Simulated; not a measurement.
Y3Co at 2 levels of theory: results, times and hardware

The system is a crystal of composition Y3Co. A run at the r²SCAN level (4 atoms, 10×10×10 k mesh) needed 41 s, on 1 thread of an Intel Xeon at 2.5 GHz (Skylake/Cascade Lake). Every run below took under a minute.

Cell: 4 atoms, space group Fm-3m, edges of 5.211 Å, angles of 60°, 25.02 Å³ per atom. Single points with forces and stress, run with an electronic-structure code. Settings: a 10×10×10 k mesh; no spin polarisation. Hardware for each run: 1 thread of an Intel Xeon at 2.5 GHz (Skylake/Cascade Lake).

Method  Basis        Gap (eV)  Pressure (GPa)  Wall time
PBE     PAW, 420 eV  none      −1.0            14 s
r²SCAN  PAW, 500 eV  none      −1.4            41 s

No ratio is drawn from the two times, since the runs differ in settings.

The r²SCAN run was launched with:
    dft run input.yaml --threads 1 --pin off --max-ram 2560MiB --backend cpu --events-out ev --progress --plain --runs-dir out

Each time is the wall time of a single run on a host shared with other jobs, which makes it rough. The times of the program are those of a development build of December 2026. Results belong to these settings; their convergence is not shown here.
